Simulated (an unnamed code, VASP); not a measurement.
# The cost of calculations on RbSrCl3

The system is a crystal of composition RbSrCl3. A relaxation of cell and atoms at the r²SCAN+rVV10 level (10 atoms, 4×4×4 k mesh) took 96 s in the unnamed code, on 4 threads of an Arm Neoverse V2.

Starting cell: 10 atoms, space group R-3, edges of 8.307 Å, angles of 54.3°, 35.18 Å³ per atom. Relaxation of cell and atoms, computed with the unnamed code. Settings: plane waves to 500 eV with PAW; a 4×4×4 k mesh; no spin polarisation. r²SCAN+rVV10 took 96 s on 4 threads of an Arm Neoverse V2. Result: relaxed volume 35.27 Å³/atom, gap 5.83 eV.

Starting cell: 10 atoms, space group R-3, edges of 8.403 Å, angles of 54.3°, 36.42 Å³ per atom. Relaxation of cell and atoms, run with VASP 6.6.1. Settings: plane waves to 500 eV with PAW (Cl, Rb_sv, Sr_sv); a 4×4×4 k mesh; no spin polarisation; PBEsol. Result: relaxed volume 35.34 Å³/atom, gap 5.27 eV.

The r²SCAN+rVV10 run was launched with `dft run input.yaml --threads 4 --pin off --max-ram 4608MiB --backend cpu --events-out ev --progress --plain --runs-dir out`.

Each time is the wall time of a single run on a host shared with other jobs, which makes it rough. The unnamed code was a development build of December 2026, and later builds may differ in speed. Gaps are read on the k mesh, which can miss the band edges. The results hold for the settings shown, and need not be converged.
